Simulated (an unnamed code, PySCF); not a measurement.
# What r²SCAN and CCSD(T) cost for C3H6BClO

C3H6BClO (SMILES C=C(C)OBCl) has 12 atoms, and is taken here as neutral and with spin multiplicity 1. A run at the CCSD(T)/def2-SVP level (118 basis functions) finished in 20 s in the unnamed code, on 2 threads of an Intel Xeon at 2.7 GHz.

Neighbour distances include: B–Cl 1.76 Å, C–O 1.38 Å, B–O 1.34 Å, C–C 1.33 to 1.49 Å. Single points, computed with the unnamed code. Each one ran with 2 threads of an Intel Xeon at 2.7 GHz.
- MP2 (def2-TZVPP, 281 functions; 10 frozen orbitals): 12 s; energy −677.32523 hartree, correlation energy −1.01596 hartree
- CCSD(T) (def2-SVP, 118 functions; 10 frozen orbitals): 20 s; energy −676.79610 hartree, correlation energy −0.88930 hartree

No ratio is drawn from the two times, since the runs differ in settings.

Another geometry was used too. Neighbour distances include: B–Cl 1.74 Å, C–O 1.39 Å, B–O 1.32 Å, C–C 1.32 to 1.50 Å. NMR calculation with field gradients and fields on a grid, computed with PySCF 2.14.0 (with in-house routines). Settings: pcSseg-1 (139 functions); density fitting; PBE0. Result: mean C shielding 89.0 ppm, mean H shielding 28.25 ppm, HOMO–LUMO gap 7.25 eV.

Another geometry was used too. Neighbour distances include: B–Cl 1.74 Å, C–O 1.39 Å, B–O 1.31 Å, C–C 1.32 to 1.50 Å. Single point, run with the unnamed code. Settings: def2-SVP (118 functions); no search from other starts. r²SCAN-D4 took 3.3 s on 2 threads of an Intel Xeon at 2.7 GHz. Result: energy −677.80338 hartree.

The CCSD(T)/def2-SVP run was launched with `dft run input.yaml --threads 2 --pin off --max-ram 4350MiB --events-out events.jsonl --progress --plain --runs-dir runs`.

Times are wall-clock times, each measured once on a shared host, where other jobs can slow it. The times of the unnamed code are those of a development build of December 2026. Unless noted, its times include a search for a lower state from other starts. Results belong to these settings; their convergence is not shown here.
